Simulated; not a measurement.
# How long does MP2 take for Ge4H4O6?

Ge4H4O6 has 14 atoms, and is taken here as neutral and with spin multiplicity 1. A run at the MP2/def2-SVP level (232 basis functions) needed 14 s, on 4 threads of an Arm Neoverse V2, building on an earlier run. Every run below took under a minute.

Neighbour distances: Ge–O 1.80 Å, Ge–H 1.53 Å. Single points, run with an electronic-structure code. Settings: no search from other starts. Hardware for each run: 4 threads of an Arm Neoverse V2.

| Method | Basis | Energy (hartree) | Correlation energy (hartree) | HOMO–LUMO gap (eV) | Wall time | Notes |
| --- | --- | --- | --- | --- | --- | --- |
| BLYP-D4 | def2-TZVP (402 functions) | −8762.50127 | – | 5.57 | 14 s | started from an earlier run |
| PBE-D4 | def2-TZVP (402 functions) | −8760.59253 | – | 5.64 | 16 s | started from an earlier run; also forces |
| B97M-V | def2-TZVP (402 functions) | −8760.61751 | – | 6.38 | 51 s | started from an earlier run |
| r²SCAN-D4 | def2-TZVP (402 functions) | −8762.06968 | – | 6.37 | 27 s | started from an earlier run |
| HF | 6-31G (170 functions) | −8751.76420 | – | 15.70 | 4.6 s |  |
| B3LYP-D4 | 6-31G (170 functions) | −8760.75047 | – | 7.29 | 8.0 s |  |
| PBE0-D4 | def2-TZVP (402 functions) | −8760.78969 | – | 8.38 | 37 s | started from an earlier run |
| MP2 | def2-SVP (232 functions) | −8753.86384 | −1.99535 | – | 14 s | 42 frozen orbitals; started from an earlier run |

On like hardware and at like settings, B3LYP-D4/6-31G took about 1.7 times as long as HF/6-31G. No ratio to HF/6-31G is drawn for PBE0-D4/def2-TZVP or MP2/def2-SVP, since the runs differ in settings.

The MP2/def2-SVP run was launched with `dft run in.yaml --threads 4 --pin off --events-out ev --progress --plain --max-ram 6963MiB`.

Times are wall-clock times, each measured once on a shared host, where other jobs can slow it. The program was a development build of December 2026, and later builds may differ in speed. Results belong to these settings; their convergence is not shown here.
